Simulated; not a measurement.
What PBE and HSE06 cost for Al31PO48

The system is a supercell of composition Al31PO48. A run at the HSE06 level (80 atoms, 1×1×1 k mesh) needed 5.9 s, on one NVIDIA H100 GPU and 4 threads of an AMD EPYC 7R13 (Zen 3), building on an earlier run. Every run below took under ten seconds.

Cell: 80 atoms, edges of 10.361 Å, angles of 55.3°, 8.76 Å³ per atom. Single points with forces, run with an electronic-structure code. Settings: no spin polarisation. Each one ran with one NVIDIA H100 GPU and 4 threads of an AMD EPYC 7R13 (Zen 3).

Method  Basis                         k mesh         Gap (eV)  Largest force (eV/Å)  Wall time  Notes
PBE     PAW (an earlier set), 420 eV  2×2×2 shifted  3.37      0.095                 4.7 s      started from an earlier run; also populations and analysis of states
r²SCAN  PAW (an earlier set), 500 eV  1×1×1          3.81      0.531                 1.9 s
HSE06   PAW (an earlier set), 420 eV  1×1×1          4.64      0.678                 5.9 s      started from an earlier run; also populations and analysis of states

No ratio to PBE is drawn for r²SCAN or HSE06, since the runs differ in settings.

Each time is the wall time of a single run on a shared host, where other jobs can slow it. Other jobs may have used the GPU too. The program was a development build of December 2026, and later builds may differ in speed. Gaps lie between the cell's highest filled and lowest empty level on the k mesh. The 1×1×1 mesh is coarse, and a denser one would cost more. The results hold for the settings shown, and need not be converged.
